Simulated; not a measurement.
# The cost of calculations on Sn5H7

Sn5H7 has 12 atoms, and is taken here with a charge of +1 and with spin multiplicity 1. A run at the CCSD(T)/def2-SVP level (165 basis functions) took 2.6 min, on 4 threads of an Arm Neoverse V2, building on an earlier run. Every run below took under five minutes.

Neighbour distances: Sn–Sn 2.88 to 3.30 Å, Sn–H 1.73 to 2.06 Å. Single points, computed with an electronic-structure code. Settings: no search from other starts; core potential; started from an earlier run. Hardware for each run: 4 threads of an Arm Neoverse V2.

| Method | Basis | Energy (hartree) | Correlation energy (hartree) | HOMO–LUMO gap (eV) | Wall time | Notes |
| --- | --- | --- | --- | --- | --- | --- |
| PBE-D4 | def2-TZVP (292 functions) | −1075.50915 | – | 1.56 | 6.0 s | also forces |
| r²SCAN-D4 | def2-TZVP (292 functions) | −1075.90531 | – | 1.77 | 11 s |  |
| B3LYP-D4 | def2-TZVP (292 functions) | −1075.90567 | – | 2.53 | 11 s |  |
| PBE0-D4 | def2-TZVP (292 functions) | −1075.53951 | – | 2.83 | 12 s |  |
| ωB97M-V | def2-TZVP (292 functions) | −1075.22195 | – | 5.98 | 33 s |  |
| MP2 | def2-TZVP (292 functions) | −1072.19190 | −1.59737 | – | 16 s | 20 frozen orbitals |
| CCSD(T) | def2-SVP (165 functions) | −1071.19253 | −0.63813 | – | 2.6 min | 20 frozen orbitals |

No ratio to PBE-D4/def2-TZVP is drawn for the higher levels, since the runs differ in settings.

The CCSD(T)/def2-SVP run was launched with `dft run in.yaml --threads 4 --pin off --events-out ev --progress --plain --max-ram 4787MiB`.

Times are wall-clock times, each measured once on a host shared with other jobs, which makes it rough. The program was a development build of December 2026, and later builds may differ in speed. Results belong to these settings; their convergence is not shown here.
